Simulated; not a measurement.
# CH3Se: results and run times by method

CH3Se has 5 atoms, and is taken here with a charge of +1 and with spin multiplicity 1. A run at the CCSD(T)/def2-TZVPP level (121 basis functions) needed 6.5 s, on 2 threads of an Intel Xeon Platinum 8488C (Sapphire Rapids). Every run below took under ten seconds.

Neighbour distances: C–Se 1.77 Å, Se–H 1.47 to 1.50 Å, C–H 1.11 Å. Single points, computed with an electronic-structure code. Settings: def2-TZVPP (121 functions). Each run used 2 threads of an Intel Xeon Platinum 8488C (Sapphire Rapids).

| Method | Energy (hartree) | Correlation energy (hartree) | HOMO–LUMO gap (eV) | Wall time | Notes |
| --- | --- | --- | --- | --- | --- |
| PBE-D4 | −2440.58368 | – | – | 0.65 s |  |
| r²SCAN-D4 | −2440.95623 | – | – | 1.1 s |  |
| B3LYP-D4 | −2441.03382 | – | – | 0.85 s |  |
| PBE0-D4 | −2440.65709 | – | 4.93 | 0.80 s |  |
| ωB97M-V | −2440.82727 | – | – | 2.3 s |  |
| CCSD(T) | −2439.47370 | −0.46755 | – | 6.5 s | 10 frozen orbitals |

With matching settings and hardware, ωB97M-V took about 2.1 times as long as r²SCAN-D4, and CCSD(T) about 5.9 times. No ratio to r²SCAN-D4 is drawn for B3LYP-D4 or PBE0-D4, because of a very short run.

The CCSD(T) run was launched with `dft run in.yaml --threads 2 --pin off --events-out ev --progress --plain --max-ram 4352MiB`.

Times are wall-clock times, each measured once on a host shared with other jobs, which makes it rough. The program was a development build of December 2026, and later builds may differ in speed. Unless noted, its times include a search for a lower state from other starts. The results hold for the settings shown, and need not be converged.
